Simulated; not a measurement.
# What PBE and HSE06 cost for Si47C48H

The system is a supercell of composition Si47C48H. A run at the HSE06 level (96 atoms, 1×1×1 shifted k mesh) finished in 54 s, on one NVIDIA H100 GPU and 4 threads of an AMD EPYC 7R13 (Zen 3), building on an earlier run. Every run below took under a minute.

Cell: 96 atoms, edges of 10.718, 10.718 and 10.129 Å, angles of 90°, 90° and 120°, 10.50 Å³ per atom. Single points with forces, computed with an electronic-structure code. Settings: a 1×1×1 shifted k mesh; spin-polarised; total moment held. Each one ran with one NVIDIA H100 GPU and 4 threads of an AMD EPYC 7R13 (Zen 3).

| Method | Basis | Gap (eV) | Largest force (eV/Å) | Net moment (μB) | Wall time | Notes |
| --- | --- | --- | --- | --- | --- | --- |
| PBE | PAW (an earlier set), 420 eV | 0.73 | 0.007 | 1.00 | 3.9 s | started from an earlier run |
| r²SCAN | PAW (an earlier set), 500 eV | 1.35 | 0.183 | 1.00 | 8.3 s |  |
| HSE06 | PAW (an earlier set), 420 eV | – | 0.256 | – | 54 s | started from an earlier run; also populations, field gradients and analysis of states |

No ratio to PBE is drawn for r²SCAN or HSE06, since the runs differ in settings. At one k point in this cell, the results of HSE06 may be off.

Times are wall-clock times, each measured once on a host shared with other jobs, which makes it rough. Other jobs may have used the GPU too. The program was a development build of December 2026, and later builds may differ in speed. With spin, its times can include a search for a lower state. Gaps lie between the cell's highest filled and lowest empty level on the k mesh. The results hold for the settings shown, and need not be converged.
